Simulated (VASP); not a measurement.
# The cost of calculations on La2Mn2O6

The system is a supercell of composition La2Mn2O6. A run at the r²SCAN+U level (10 atoms, 5×5×5 k mesh) needed 13 min in VASP, with 1 MPI rank on an Intel Xeon Platinum 8559C (Emerald Rapids).

Cell: 10 atoms, edges of 5.515 Å, angles of 60°, 11.86 Å³ per atom. Single points with forces, stress, populations and fields on a grid, computed with VASP 6.6.1. Settings: a 5×5×5 k mesh; spin-polarised.
- PBE+U (plane waves to 520 eV with PAW (La, Mn_pv, O); U = 8 eV on Mn): 3.0 min with 1 MPI rank on an Intel Xeon Platinum 8488C (Sapphire Rapids); no gap, pressure 10.4 GPa
- r²SCAN+U (plane waves to 580 eV with PAW (La, Mn_pv, O); U = 2.34 eV on Mn): 13 min with 1 MPI rank on an Intel Xeon Platinum 8559C (Emerald Rapids); no gap, pressure 1.0 GPa

No ratio is drawn from the two times, since the runs differ in hardware and settings. The time of r²SCAN+U includes a first step with PBE, which took 4.3 min.

Each step of the r²SCAN+U run was launched with `mpirun -np 1 vasp_std > vasp.out`.

Each time is the wall time of a single run on a host shared with other jobs, which makes it rough. Results belong to these settings; their convergence is not shown here.
